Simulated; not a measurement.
# How long does RPA@PBE take for Mg4Te4?

Mg4Te4 has 8 atoms, and is taken here as neutral and with spin multiplicity 1. A run at the RPA@PBE/def2-TZVP level (328 basis functions) took 39 s, on 4 threads of an Arm Neoverse V1, building on an earlier run. Every run below took under a minute.

Neighbour distances: Mg–Te 2.63 Å. Single points, run with an electronic-structure code. Settings: no search from other starts. Each run used 4 threads of an Arm Neoverse V1.

| Method | Basis | Energy (hartree) | Correlation energy (hartree) | HOMO–LUMO gap (eV) | Wall time | Notes |
| --- | --- | --- | --- | --- | --- | --- |
| PBE-D4 | def2-TZVP (328 functions) | −1872.30859 | – | 2.10 | 9.0 s | core potential; started from an earlier run; also forces |
| B97M-V | def2-TZVP (328 functions) | −1872.57644 | – | 2.40 | 37 s | core potential; started from an earlier run |
| r²SCAN-D4 | def2-TZVP (328 functions) | −1873.14944 | – | 2.41 | 17 s | core potential; started from an earlier run |
| HF | STO-3G (144 functions) | −26977.53632 | – | 11.66 | 4.1 s |  |
| BHLYP-D4 | def2-TZVP (328 functions) | −1872.62279 | – | 5.00 | 33 s | core potential; started from an earlier run |
| PBE0-D4 | def2-TZVP (328 functions) | −1872.46424 | – | 3.52 | 22 s | core potential; started from an earlier run |
| B2PLYP | def2-TZVP (328 functions) | −1871.85505 | – | – | 34 s | 20 frozen orbitals; core potential; started from an earlier run |
| MP2 | def2-TZVP (328 functions) | −1869.47884 | −2.59602 | – | 26 s | 20 frozen orbitals; core potential; started from an earlier run |
| RPA@PBE | def2-TZVP (328 functions) | −1870.24562 | −3.44013 | – | 39 s | 20 frozen orbitals; core potential; started from an earlier run |

No ratio to PBE-D4/def2-TZVP is drawn for the higher levels, since the runs differ in settings.

The RPA@PBE/def2-TZVP run was launched with `dft run in.yaml --threads 4 --pin off --events-out ev --progress --plain --max-ram 4787MiB`.

Times are wall-clock times, each measured once on a shared host, where other jobs can slow it. The times of the program are those of a development build of December 2026. The results hold for the settings shown, and need not be converged.
